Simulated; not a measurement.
PdS2 at 10 levels of theory: results, times and hardware

PdS2 has 3 atoms, and is taken here with a charge of +1 and with spin multiplicity 2. A run at the CCSD(T)/def2-TZVPP level (140 basis functions) needed 37 s, on 4 threads of an Intel Xeon at 2.5 GHz, building on an earlier run. Every run below took under a minute.

Neighbour distances: Pd–S 2.27 Å, S–S 1.94 Å. Single points, run with an electronic-structure code. Settings: unrestricted; no search from other starts; core potential; started from an earlier run. Hardware for each run: 4 threads of an Intel Xeon at 2.5 GHz.

Method     Basis                       Energy (hartree)  Correlation energy (hartree)  Wall time  Notes
PBE-D4     def2-TZVP (114 functions)   −923.75264        –                             2.6 s
r²SCAN-D4  def2-TZVP (114 functions)   −924.04977        –                             5.5 s
HF         def2-TZVP (114 functions)   −921.88172        –                             5.5 s
B3LYP-D4   def2-TZVP (114 functions)   −924.13210        –                             4.0 s
BHLYP-D4   def2-TZVP (114 functions)   −923.92852        –                             9.5 s
ωB97M-V    def2-TZVP (114 functions)   −923.93271        –                             14 s
PBE-QIDH   def2-TZVP (114 functions)   −923.45576        –                             8.5 s      10 frozen orbitals
MP2        def2-TZVP (114 functions)   −922.65622        −0.77449                      3.3 s      10 frozen orbitals
RPA@PBE    def2-TZVP (114 functions)   −922.99460        −1.18396                      3.9 s      10 frozen orbitals
CCSD(T)    def2-TZVPP (140 functions)  −922.89270        −1.00812                      37 s       10 frozen orbitals

No ratio to PBE-D4/def2-TZVP is drawn for the higher levels, because of different settings or a start from an earlier run. ⟨S²⟩ of the unrestricted determinant reaches 1.36, against 0.75 for a pure spin state. The T1 diagnostic reaches 0.053, so coupled cluster is less dependable here than usual.

The CCSD(T)/def2-TZVPP run was launched with:
    dft run in.yaml --threads 4 --pin off --events-out ev --progress --plain --max-ram 3916MiB

Each time is the wall time of a single run on a shared host, where other jobs can slow it. The times of the program are those of a development build of December 2026. The results hold for the settings shown, and need not be converged.
